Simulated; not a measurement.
# What PBE and r²SCAN cost for WInO3

The system is a crystal of composition WInO3. A run at the r²SCAN level (5 atoms, 8×8×4 k mesh) finished in 63 s, on 1 thread of an Arm Neoverse N1. Every run below took under ten minutes.

Starting cell: 5 atoms, space group P4mm, edges of 3.712, 3.712 and 7.317 Å, angles of 90°, 20.16 Å³ per atom. Relaxation of cell and atoms, run with an electronic-structure code. Settings: plane waves to 420 eV with PAW; an 8×8×4 k mesh; no spin polarisation. PBE took 5.1 min on 1 thread of an Arm Neoverse N1. Result: relaxed volume 21.03 Å³/atom, no gap.

Another cell: 5 atoms, space group P4mm, edges of 3.706, 3.706 and 7.654 Å, angles of 90°, 21.02 Å³ per atom. Single point with forces and stress, computed with an electronic-structure code. Settings: plane waves to 500 eV with PAW; an 8×8×4 k mesh; no spin polarisation. r²SCAN took 63 s on 1 thread of an Arm Neoverse N1. Result: no gap, pressure −3.1 GPa, largest force 0.803 eV/Å.

The forces show that the atoms are well away from equilibrium.

The r²SCAN run was launched with `dft run input.yaml --threads 1 --pin off --max-ram 2560MiB --backend cpu --events-out ev --progress --plain --runs-dir out`.

Each time is the wall time of a single run on a shared host, where other jobs can slow it. The program was a development build of December 2026, and later builds may differ in speed. The results hold for the settings shown, and need not be converged.
